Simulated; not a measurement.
# How long does PBE0 take for CH2GeTe?

CH2GeTe has 5 atoms, and is taken here as neutral and with spin multiplicity 3, which need not be its ground state. A run at the PBE0/def2-TZVPD level (168 basis functions) finished in 28 s, on 2 threads of an Arm Neoverse V1. Every run below took under a minute.

Neighbour distances: Ge–Te 2.52 Å, C–Te 2.20 Å, Ge–C 2.00 Å, C–H 1.10 Å. Single point, computed with an electronic-structure code. Settings: def2-TZVPD (168 functions); unrestricted; core potential. PBE0 took 28 s on 2 threads of an Arm Neoverse V1. Result: energy −2383.97551 hartree.

Another geometry was used too. Neighbour distances: Ge–Te 2.50 Å, C–Te 2.19 Å, Ge–C 1.97 Å, C–H 1.08 Å. Single point, run with an electronic-structure code. Settings: def2-SVP (82 functions); unrestricted; no search from other starts; core potential. r²SCAN-D4 took 6.6 s on 2 threads of an Arm Neoverse V1. Result: energy −2384.02884 hartree.

The PBE0/def2-TZVPD run was launched with `dft run input.yaml --threads 2 --pin off --max-ram 4350MiB --events-out events.jsonl --progress --plain --runs-dir runs`.

Times are wall-clock times, each measured once on a host shared with other jobs, which makes it rough. The program was a development build of December 2026, and later builds may differ in speed. Unless noted, its times include a search for a lower state from other starts. The results hold for the settings shown, and need not be converged.
